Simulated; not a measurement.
# HfCl2F2 at 2 levels of theory: results, times and hardware

The system is a crystal of composition HfCl2F2. A run at the HSE06 level (5 atoms, 4×4×6 k mesh) finished in 26 min, on 1 thread of an Arm Neoverse V1.

Cell: 5 atoms, space group Cmmm, edges of 5.743, 5.743 and 3.735 Å, angles of 90°, 90° and 96.8°, 24.47 Å³ per atom. Single points, run with an electronic-structure code. Settings: plane waves to 420 eV with PAW; a 4×4×6 k mesh; no spin polarisation. Each one ran with 1 thread of an Arm Neoverse V1.

| Method | Gap (eV) | Pressure (GPa) | Largest force (eV/Å) | Wall time | Notes |
| --- | --- | --- | --- | --- | --- |
| PBE | 3.50 | – | – | 9.1 s | started from an earlier run; also analysis of states |
| HSE06 | 5.06 | −1.4 | 0.457 | 26 min | also forces, stress, bands on a path, DOS, populations and fields on a grid |

No ratio is drawn from the two times, since the runs differ in settings. From PBE to HSE06 the gap goes from 3.50 to 5.06 eV.

The HSE06 run was launched with `dft run input.yaml --threads 1 --pin off --max-ram 2560MiB --backend cpu --events-out ev --progress --plain --runs-dir out`.

Times are wall-clock times, each measured once on a shared host, where other jobs can slow it. The program was a development build of December 2026, and later builds may differ in speed. Gaps are read on the k mesh, which can miss the band edges. Results belong to these settings; their convergence is not shown here.
